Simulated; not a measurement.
# What r²SCAN and CCSD(T) cost for C2H7GeNO2

C2H7GeNO2 (SMILES [NH2][GeH]1[O]CC[O]1) has 13 atoms, and is taken here as neutral and with spin multiplicity 1. A run at the CCSD(T)/def2-SVP level (137 basis functions) finished in 27 s, on 4 threads of an Arm Neoverse V1. Every run below took under a minute.

Neighbour distances include: Ge–O 1.79 to 1.80 Å, Ge–N 1.80 Å, C–O 1.42 Å, C–C 1.53 Å. Single points, computed with an electronic-structure code. Each run used 4 threads of an Arm Neoverse V1.

| Method | Basis | Energy (hartree) | Correlation energy (hartree) | Wall time | Notes |
| --- | --- | --- | --- | --- | --- |
| MP2 | def2-TZVPP (301 functions) | −2360.79503 | −1.27290 | 6.9 s | 14 frozen orbitals |
| CCSD(T) | def2-SVP (137 functions) | −2360.01535 | −1.10546 | 27 s | 14 frozen orbitals |

No ratio is drawn from the two times, since the runs differ in settings.

Another geometry was used too. Neighbour distances include: Ge–O 1.77 to 1.80 Å, Ge–N 1.80 Å, C–O 1.41 Å, C–C 1.54 Å. Single point, run with an electronic-structure code. Settings: def2-SVP (137 functions); no search from other starts. r²SCAN-D4 took 1.9 s on 4 threads of an Arm Neoverse V1. Result: energy −2362.02989 hartree.

The CCSD(T)/def2-SVP run was launched with `dft run input.yaml --threads 4 --pin off --max-ram 7830MiB --events-out events.jsonl --progress --plain --runs-dir runs`.

Times are wall-clock times, each measured once on a shared host, where other jobs can slow it. The times of the program are those of a development build of December 2026. Unless noted, its times include a search for a lower state from other starts. The results hold for the settings shown, and need not be converged.
